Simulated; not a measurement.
What LDA and CCSD(T) cost for CH4O2Sn

CH4O2Sn (SMILES O=[CH][SnH2][OH]) has 8 atoms, and is taken here as neutral and with spin multiplicity 1. A run at the CCSD(T)/def2-TZVPP level (199 basis functions) needed 2.6 min, on 2 threads of an Arm Neoverse V2. Every run below took under five minutes.

Neighbour distances include: Sn–O 1.96 Å, Sn–C 2.21 Å, C–O 1.20 Å, Sn–H 1.71 Å. Single points, computed with an electronic-structure code. Settings: core potential. Each run used 2 threads of an Arm Neoverse V2.

Method     Basis                       Energy (hartree)  Correlation energy (hartree)  HOMO–LUMO gap (eV)  Dipole (D)  Wall time  Notes
LDA        def2-TZVPP (199 functions)  −403.52190        –                             2.75                –           1.4 s
BLYP-D4    def2-TZVPP (199 functions)  −405.23427        –                             2.91                –           2.7 s
B97M-V     def2-TZVPP (199 functions)  −405.26899        –                             3.51                –           12 s
r²SCAN-D4  def2-TZVPP (199 functions)  −405.29550        –                             3.31                2.88        6.5 s      also forces
HSE06-D4   def2-TZVPP (199 functions)  −405.09865        –                             4.57                –           3.5 s
LC-ωPBE    def2-TZVPP (199 functions)  −405.22982        –                             10.44               –           3.2 s
PBE0-D4    def2-TZVPP (199 functions)  −405.10956        –                             5.36                –           3.4 s
PBE-QIDH   def2-TZVPP (199 functions)  −404.88018        –                             –                   –           7.0 s      7 frozen orbitals
MP2        def2-QZVPP (373 functions)  −404.55553        −1.22158                      –                   –           21 s       7 frozen orbitals
RPA@PBE    def2-TZVPP (199 functions)  −404.71827        −1.45821                      –                   –           9.5 s      7 frozen orbitals
CCSD(T)    def2-TZVPP (199 functions)  −404.32979        −1.00699                      –                   –           2.6 min    7 frozen orbitals

At the same numerical settings on the same kind of machine, PBE-QIDH/def2-TZVPP took about 5.2 times as long as LDA/def2-TZVPP, RPA@PBE/def2-TZVPP about 7.0 times and CCSD(T)/def2-TZVPP about 120 times. No ratio to LDA/def2-TZVPP is drawn for r²SCAN-D4/def2-TZVPP or MP2/def2-QZVPP, since the runs differ in settings.

The CCSD(T)/def2-TZVPP run was launched with:
    dft run in.yaml --threads 2 --pin off --events-out ev --progress --plain --max-ram 4352MiB

Each time is the wall time of a single run on a host shared with other jobs, which makes it rough. The program was a development build of December 2026, and later builds may differ in speed. Unless noted, its times include a search for a lower state from other starts. Results belong to these settings; their convergence is not shown here.
